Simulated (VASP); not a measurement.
# What PBE and r²SCAN cost for C13H4

The system is a slab of composition C13H4. A run at the r²SCAN level (17 atoms, 6×6×1 k mesh) needed 33 min in VASP, with 1 MPI rank on an Intel Xeon.

Cell: 17 atoms, edges of 4.261, 4.261 and 21.350 Å, angles of 90°, 90° and 120°. Single point with forces and stress, computed with VASP 6.6.1. Settings: plane waves to 520 eV with PAW (C, H); a 6×6×1 k mesh; no spin polarisation. PBE-D3(BJ) took 6.4 min with 1 MPI rank on an Intel Xeon Platinum 8488C (Sapphire Rapids). Result: no gap, largest force 0.022 eV/Å.

Cell: 17 atoms, edges of 4.261, 4.261 and 21.350 Å, angles of 90°, 90° and 120°. Its atoms' positions may differ from those above. Single point with forces and stress, run with VASP 6.6.1. Settings: plane waves to 580 eV with PAW (C, H); a 6×6×1 k mesh; no spin polarisation. r²SCAN took 33 min with 1 MPI rank on an Intel Xeon. Result: no gap, largest force 0.060 eV/Å.

The time of r²SCAN includes a first step with PBE, which took 11 min.

Each step of the r²SCAN run was launched with `mpirun -np 1 vasp_std > vasp.out`.

Each time is the wall time of a single run on a shared host, where other jobs can slow it. The results hold for the settings shown, and need not be converged.
